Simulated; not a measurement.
# C2H8InN: results and run times by method

C2H8InN (SMILES C[CH2][InH][NH2]) has 12 atoms, and is taken here as neutral and with spin multiplicity 1. A run at the CCSD(T)/def2-TZVPP level (255 basis functions) needed 81 s, on 4 threads of an Intel Xeon Platinum 8581C (Emerald Rapids). Every run below took under five minutes.

Neighbour distances include: In–N 2.02 Å, In–C 2.16 Å, C–C 1.52 Å, In–H 1.72 Å. Single points, run with an electronic-structure code. Settings: core potential. Each one ran with 4 threads of an Intel Xeon Platinum 8581C (Emerald Rapids).

| Method | Basis | Energy (hartree) | Correlation energy (hartree) | HOMO–LUMO gap (eV) | Dipole (D) | Wall time | Notes |
| --- | --- | --- | --- | --- | --- | --- | --- |
| BLYP-D4 | def2-TZVPP (255 functions) | −325.85764 | – | 3.92 | – | 1.2 s |  |
| revPBE-D4 | def2-TZVPP (255 functions) | −325.98808 | – | 4.03 | – | 1.1 s |  |
| B97M-V | def2-TZVPP (255 functions) | −325.95214 | – | 4.29 | – | 3.5 s |  |
| r²SCAN-D4 | def2-TZVPP (255 functions) | −325.94684 | – | 4.52 | 0.69 | 2.1 s | also forces |
| HSE06-D4 | def2-TZVPP (255 functions) | −325.78724 | – | 5.21 | – | 1.7 s |  |
| LC-ωPBE | def2-TZVPP (255 functions) | −325.91134 | – | 10.62 | – | 1.6 s |  |
| PBE0-D4 | def2-TZVPP (255 functions) | −325.79745 | – | 5.97 | – | 1.6 s |  |
| PBE-QIDH | def2-TZVPP (255 functions) | −325.57023 | – | – | – | 3.1 s | 7 frozen orbitals |
| MP2 | def2-QZVPP (493 functions) | −325.19997 | −1.10147 | – | – | 16 s | 7 frozen orbitals |
| RPA@PBE | def2-TZVPP (255 functions) | −325.42761 | −1.38988 | – | – | 3.9 s | 7 frozen orbitals |
| CCSD(T) | def2-TZVPP (255 functions) | −325.02783 | −0.93778 | – | – | 81 s | 7 frozen orbitals |

At the same numerical settings on the same kind of machine, PBE-QIDH/def2-TZVPP took about 2.6 times as long as BLYP-D4/def2-TZVPP, RPA@PBE/def2-TZVPP about 3.2 times and CCSD(T)/def2-TZVPP about 67 times. No ratio to BLYP-D4/def2-TZVPP is drawn for r²SCAN-D4/def2-TZVPP or MP2/def2-QZVPP, since the runs differ in settings.

The CCSD(T)/def2-TZVPP run was launched with `dft run in.yaml --threads 4 --pin off --events-out ev --progress --plain --max-ram 10444MiB`.

Each time is the wall time of a single run on a host shared with other jobs, which makes it rough. The program was a development build of December 2026, and later builds may differ in speed. Unless noted, its times include a search for a lower state from other starts. The results hold for the settings shown, and need not be converged.
